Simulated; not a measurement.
Timings for AlSiNH2ClF: HF and r²SCAN

AlSiNH2ClF (SMILES N=[Si+][AlH-]([F])[Cl]) has 7 atoms, and is taken here as neutral and with spin multiplicity 1. A run at the r²SCAN-D4/def2-SVP level (92 basis functions) took 4.5 s, on 1 thread of an Intel Xeon at 2.5 GHz (Skylake/Cascade Lake). Every run below took under ten seconds.

Neighbour distances include: Al–Cl 2.05 Å, Al–Si 2.51 Å, Al–F 1.67 Å, Si–N 1.58 Å. Single points, computed with an electronic-structure code. Each one ran with 1 thread of an Intel Xeon at 2.5 GHz (Skylake/Cascade Lake).

Method     Basis                    Energy (hartree)  Wall time  Notes
r²SCAN-D4  def2-SVP (92 functions)  −1147.43826       4.5 s      no search from other starts
HF         STO-3G (39 functions)    −1132.20024       0.73 s

No cost ratio is given, since the runs differ in settings.

The r²SCAN-D4/def2-SVP run was launched with:
    dft run input.yaml --threads 1 --pin off --max-ram 2610MiB --events-out events.jsonl --progress --plain --runs-dir runs

Each time is the wall time of a single run on a shared host, where other jobs can slow it. The program was a development build of December 2026, and later builds may differ in speed. Unless noted, its times include a search for a lower state from other starts. Results belong to these settings; their convergence is not shown here.
